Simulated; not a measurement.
Timings for C2H9GeO2: HF and r²SCAN

C2H9GeO2 (SMILES CC[OH+][GeH2][OH]) has 14 atoms, and is taken here with a charge of +1 and with spin multiplicity 1. A run at the r²SCAN-D4/def2-SVP level (133 basis functions) needed 4.8 s, on 2 threads of an Intel Xeon at 2.5 GHz (Skylake/Cascade Lake).

Neighbour distances include: Ge–O 1.70 to 2.00 Å, C–O 1.45 Å, C–C 1.51 Å, Ge–H 1.50 Å. Single points, run with an electronic-structure code. Each run used 2 threads of an Intel Xeon at 2.5 GHz (Skylake/Cascade Lake).

Method     Basis                     Energy (hartree)  Wall time  Notes
r²SCAN-D4  def2-SVP (133 functions)  −2308.26863       4.8 s      no search from other starts
HF         STO-3G (47 functions)     −2279.37418       0.80 s

No ratio is drawn from the two times, since the runs differ in settings.

The r²SCAN-D4/def2-SVP run was launched with:
    dft run input.yaml --threads 2 --pin off --max-ram 4350MiB --events-out events.jsonl --progress --plain --runs-dir runs

Each time is the wall time of a single run on a shared host, where other jobs can slow it. The program was a development build of December 2026, and later builds may differ in speed. Unless noted, its times include a search for a lower state from other starts. The results hold for the settings shown, and need not be converged.
